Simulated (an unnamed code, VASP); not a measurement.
# PtCuS2 at 2 levels of theory: results, times and hardware

The system is a crystal of composition PtCuS2. A run at the r²SCAN level (4 atoms, 6×6×6 k mesh) finished in 27 s in the unnamed code, on 4 threads of an Arm Neoverse N1.

Cell: 8 atoms, space group R-3m, edges of 6.842, 6.842 and 13.684 Å, angles of 30.4°, 18.21 Å³ per atom. Single point with forces, stress and populations, computed with VASP 6.6.1. Settings: plane waves to 600 eV with PAW (Cu, Pt, S); a 6×6×3 k mesh; spin-polarised; LDA+U (U = 1 eV on Cu, 1 eV on Pt) with 1 MPI rank on an Intel Xeon Platinum 8488C (Sapphire Rapids). Result: no gap, pressure −12.6 GPa, largest force 0.287 eV/Å.

Another cell: 4 atoms, space group R-3m, edges of 6.842 Å, angles of 30.4°, 18.21 Å³ per atom. Single point with forces, stress and populations, computed with the unnamed code. Settings: plane waves to 500 eV with PAW; a 6×6×6 k mesh; spin-polarised. r²SCAN took 27 s on 4 threads of an Arm Neoverse N1. Result: no gap, pressure −7.2 GPa, largest force 0.717 eV/Å.

The forces show that the atoms are well away from equilibrium.

The r²SCAN run was launched with `dft run input.yaml --threads 4 --pin off --max-ram 6144MiB --backend cpu --events-out ev --progress --plain --runs-dir out`.

Times are wall-clock times, each measured once on a host shared with other jobs, which makes it rough. The times of the unnamed code are those of a development build of December 2026. Some runs may not have reached the lowest state. Results belong to these settings; their convergence is not shown here.
